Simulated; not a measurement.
# CHAlFO2: results and run times by method

CHAlFO2 (SMILES O=C[O+]=[Al-2][F]) has 6 atoms, and is taken here with a charge of −1 and with spin multiplicity 1. A run at the CCSD(T)/def2-SVPD level (121 basis functions) needed 24 s, on 2 threads of an Intel Xeon at 2.5 GHz (Skylake/Cascade Lake). Every run below took under a minute.

Neighbour distances: Al–F 1.77 Å, Al–O 1.92 Å, C–O 1.23 to 1.30 Å, C–H 1.13 Å. Single points, computed with an electronic-structure code. Hardware for each run: 2 threads of an Intel Xeon at 2.5 GHz (Skylake/Cascade Lake).
- MP2 (def2-TZVPPD, 222 functions; 9 frozen orbitals): 14 s; energy −530.77484 hartree, correlation energy −0.95839 hartree
- CCSD(T) (def2-SVPD, 121 functions; 9 frozen orbitals): 24 s; energy −530.22503 hartree, correlation energy −0.82537 hartree

No ratio is drawn from the two times, since the runs differ in settings.

Another geometry was used too. Neighbour distances: Al–F 1.74 Å, Al–O 1.80 Å, C–O 1.23 to 1.28 Å, C–H 1.13 Å. Single point, computed with an electronic-structure code. Settings: def2-SVPD (121 functions); no search from other starts. r²SCAN-D4 took 3.6 s on 2 threads of an Intel Xeon at 2.5 GHz (Skylake/Cascade Lake). Result: energy −531.16009 hartree, HOMO–LUMO gap 3.20 eV.

The CCSD(T)/def2-SVPD run was launched with `dft run input.yaml --threads 2 --pin off --max-ram 4350MiB --events-out events.jsonl --progress --plain --runs-dir runs`.

Times are wall-clock times, each measured once on a host shared with other jobs, which makes it rough. The program was a development build of December 2026, and later builds may differ in speed. Unless noted, its times include a search for a lower state from other starts. Results belong to these settings; their convergence is not shown here.
